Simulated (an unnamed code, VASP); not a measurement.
# How long does HSE06 take for B2Se2?

The system is a slab of composition B2Se2. A run at the HSE06 level (4 atoms, 6×6×1 k mesh) took 33 s in the unnamed code, on one NVIDIA H100 GPU and 2 threads of an AMD EPYC 7R13 (Zen 3).

Cell: 4 atoms, edges of 3.243, 3.243 and 30.510 Å, angles of 90°, 90° and 120°. Single points with forces, stress and bands on a path, run with the unnamed code. Settings: no spin polarisation.

| Method | Basis | k mesh | Gap (eV) | Largest force (eV/Å) | Wall time | Hardware | Notes |
| --- | --- | --- | --- | --- | --- | --- | --- |
| PBE | PAW, 420 eV | 12×12×1 | 2.66 | 0.151 | 7.8 s | 2 threads, AMD EPYC 7R13 (Zen 3) |  |
| r²SCAN | PAW, 500 eV | 12×12×1 | 2.99 | 0.000 | 12 s | 2 threads, AMD EPYC 7R13 (Zen 3) |  |
| HF | PAW, 420 eV | 6×6×1 | 8.70 | 0.736 | 27 s | 1 × NVIDIA H100 + 2 threads, AMD EPYC 7R13 (Zen 3) |  |
| HSE06 | PAW, 420 eV | 6×6×1 | 3.48 | 0.196 | 33 s | 1 × NVIDIA H100 + 2 threads, AMD EPYC 7R13 (Zen 3) | also fields on a grid |
| PBE0 | PAW, 420 eV | 6×6×1 | 4.18 | 0.204 | 24 s | 1 × NVIDIA H100 + 2 threads, AMD EPYC 7R13 (Zen 3) | also fields on a grid |

No ratio to PBE is drawn for r²SCAN, HSE06 or PBE0, since the runs differ in hardware or settings.

The cell is the same as above. Single points with forces and stress, computed with VASP 6.6.1. Settings: no spin polarisation.

| Method | Basis | k mesh | Gap (eV) | Largest force (eV/Å) | Notes |
| --- | --- | --- | --- | --- | --- |
| PBE | PAW (B, Se), 420 eV | 9×9×1 | 2.65 | 0.179 | also fields on a grid |
| r²SCAN | PAW (B, Se), 460 eV | 6×6×1 | 2.99 | 0.007 |  |
| HF | PAW (B, Se), 420 eV | 6×6×1 | 8.51 | 0.827 | also fields on a grid |
| PBE0 | PAW (B, Se), 420 eV | 6×6×1 | 4.21 | 0.206 |  |

The starting cell is the same as above. Relaxation of the atoms and part of the cell, run with the unnamed code. Settings: plane waves to 420 eV with PAW; a 6×6×1 k mesh; no spin polarisation. HSE06 took 67 s on one NVIDIA H100 GPU and 2 threads of an AMD EPYC 7R13 (Zen 3). Result: gap 3.50 eV.

Another structure of this composition, at the start: 4 atoms, edges of 3.254, 3.254 and 30.510 Å, angles of 90°, 90° and 120°. Relaxations of the atoms and part of the cell, computed with the unnamed code. Settings: a 12×12×1 k mesh; no spin polarisation. Each run used one NVIDIA H100 GPU and 2 threads of an AMD EPYC 7R13 (Zen 3).

| Method | Basis | Gap (eV) | Wall time |
| --- | --- | --- | --- |
| PBEsol | PAW, 420 eV | 2.54 | 10 s |
| r²SCAN | PAW, 500 eV | 2.99 | 29 s |

No cost ratio is given, since the runs differ in settings.

Each step of the PBE0 (VASP) run was launched with `mpirun -np 1 vasp_std > vasp.out`.

Each time is the wall time of a single run on a host shared with other jobs, which makes it rough. Other jobs may have used the GPU too. The times of the unnamed code are those of a development build of December 2026. Gaps lie between the cell's highest filled and lowest empty level on the k mesh. The results hold for the settings shown, and need not be converged.
